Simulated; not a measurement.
The cost of calculations on Si16H28O

Si16H28O has 45 atoms, and is taken here as neutral and with spin multiplicity 1. A run at the RPA@PBE/def2-SVP level (442 basis functions) took 24 s, on one NVIDIA H100 GPU and 2 threads of an AMD EPYC 7R13 (Zen 3), building on an earlier run. Every run below took under a minute.

Neighbour distances: Si–Si 2.35 to 2.38 Å, Si–O 1.80 to 1.87 Å, Si–H 1.50 to 1.55 Å. Single points, computed with an electronic-structure code. Settings: no search from other starts; started from an earlier run. Each run used one NVIDIA H100 GPU and 2 threads of an AMD EPYC 7R13 (Zen 3).

Method      Basis                      Energy (hartree)  Correlation energy (hartree)  HOMO–LUMO gap (eV)  Dipole (D)  Wall time  Notes
PBE-D4      def2-TZVP (791 functions)  −4721.77508       –                             1.16                –           24 s       density fitting
r²SCAN-D4   def2-TZVP (791 functions)  −4723.75830       –                             1.42                –           27 s       density fitting
PBE0-D4     def2-TZVP (791 functions)  −4722.23842       –                             2.74                8.20        23 s       density fitting; also forces
r²SCAN0-D4  def2-TZVP (791 functions)  −4723.69297       –                             2.91                –           24 s       density fitting
PBE-QIDH    def2-TZVP (791 functions)  −4720.73194       –                             –                   –           29 s       81 frozen orbitals; density fitting
MP2         def2-SVP (442 functions)   −4714.35204       −1.78778                      –                   –           21 s       81 frozen orbitals
RPA@PBE     def2-SVP (442 functions)   −4715.73933       −3.38837                      –                   –           24 s       81 frozen orbitals

No ratio to PBE-D4/def2-TZVP is drawn for the higher levels, because of different settings or a start from an earlier run. A busy host probably lengthened these runs.

The RPA@PBE/def2-SVP run was launched with:
    dft run in.yaml --threads 2 --pin off --events-out ev --progress --plain --max-ram 32768MiB --backend cuda --devices 0, --max-vram 18GiB

Times are wall-clock times, each measured once on a host shared with other jobs, which makes it rough. Other jobs may have used the GPU too. The times of the program are those of a development build of December 2026. The results hold for the settings shown, and need not be converged.
